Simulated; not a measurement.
CH7BGeO: results and run times by method

CH7BGeO has 11 atoms, and is taken here as neutral and with spin multiplicity 1. A run at the CCSD(T)/def2-TZVPP level (239 basis functions) needed 37 s, on 4 threads of an Intel Xeon 6975P-C (Granite Rapids).

Neighbour distances include: Ge–C 2.13 Å, B–Ge 2.43 Å, C–O 1.38 Å, B–C 1.50 Å. Single points, run with an electronic-structure code. Hardware for each run: 4 threads of an Intel Xeon 6975P-C (Granite Rapids).

Method     Basis                       Energy (hartree)  Correlation energy (hartree)  HOMO–LUMO gap (eV)  Dipole (D)  Wall time  Notes
PBE-D4     def2-TZVPP (239 functions)  −2218.91249       –                             4.68                2.54        1.2 s      also forces
r²SCAN-D4  def2-TZVPP (239 functions)  −2219.31826       –                             5.20                2.50        2.5 s      also forces
PBE0-D4    def2-TZVPP (239 functions)  −2218.98140       –                             6.78                –           1.8 s
ωB97M-V    def2-TZVPP (239 functions)  −2219.21745       –                             10.77               2.48        5.5 s      also forces
ωB97X-V    def2-TZVPP (239 functions)  −2219.17301       –                             11.09               –           3.7 s
B2PLYP     def2-TZVPP (239 functions)  −2218.91792       –                             –                   –           2.9 s      12 frozen orbitals
MP2        def2-QZVPP (470 functions)  −2218.00359       −1.09195                      –                   –           13 s       12 frozen orbitals
CCSD(T)    def2-TZVPP (239 functions)  −2217.72069       −0.85785                      –                   –           37 s       12 frozen orbitals

At the same numerical settings on the same kind of machine, r²SCAN-D4/def2-TZVPP took about 2.0 times as long as PBE-D4/def2-TZVPP, and ωB97M-V/def2-TZVPP about 4.4 times. No ratio to PBE-D4/def2-TZVPP is drawn for the other higher levels, since the runs differ in settings.

The CCSD(T)/def2-TZVPP run was launched with:
    dft run in.yaml --threads 4 --pin off --events-out ev --progress --plain --max-ram 10444MiB

Each time is the wall time of a single run on a shared host, where other jobs can slow it. The times of the program are those of a development build of December 2026. Unless noted, its times include a search for a lower state from other starts. Results belong to these settings; their convergence is not shown here.
